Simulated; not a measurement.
What PBEsol and HSE06 cost for CuCd31S32

The system is a supercell of composition CuCd31S32. A run at the HSE06 level (64 atoms, 1×1×1 shifted k mesh) needed 5.9 min, on one NVIDIA GB200 GPU and 8 threads of an Arm Neoverse V2. Every run below took under ten minutes.

Cell: 64 atoms, edges of 11.649 Å, angles of 90°, 24.70 Å³ per atom. Single point with forces, populations and analysis of states, run with an electronic-structure code. Settings: plane waves to 420 eV with PAW; a 1×1×1 shifted k mesh; spin-polarised; symmetry off. HSE06 took 5.9 min on one NVIDIA GB200 GPU and 8 threads of an Arm Neoverse V2. Result: largest force 0.309 eV/Å.

At one k point in this cell, the results of HSE06 may be off.

Starting cell: 64 atoms, edges of 11.649 Å, angles of 90°, 24.70 Å³ per atom. Its atoms' positions may differ from those above. Relaxation of the atoms, run with an electronic-structure code. Further output: populations. Settings: plane waves to 420 eV with PAW; a 1×1×1 shifted k mesh; spin-polarised; symmetry off. PBEsol took 6.7 s on one NVIDIA GB200 GPU and 8 threads of an Arm Neoverse V2. Result: no gap, net moment 1.00 μB.

The HSE06 run was launched with:
    dft run in.yaml --threads 8 --pin off --max-ram 118750MiB --runs-dir r --events-out ev --progress --plain --backend cuda --devices 0, --max-vram 170GiB

Times are wall-clock times, each measured once on a shared host, where other jobs can slow it. Other jobs may have used the GPU too. The program was a development build of December 2026, and later builds may differ in speed. With spin, its times can include a search for a lower state. The 1×1×1 mesh is coarse, and a denser one would cost more. The results hold for the settings shown, and need not be converged.
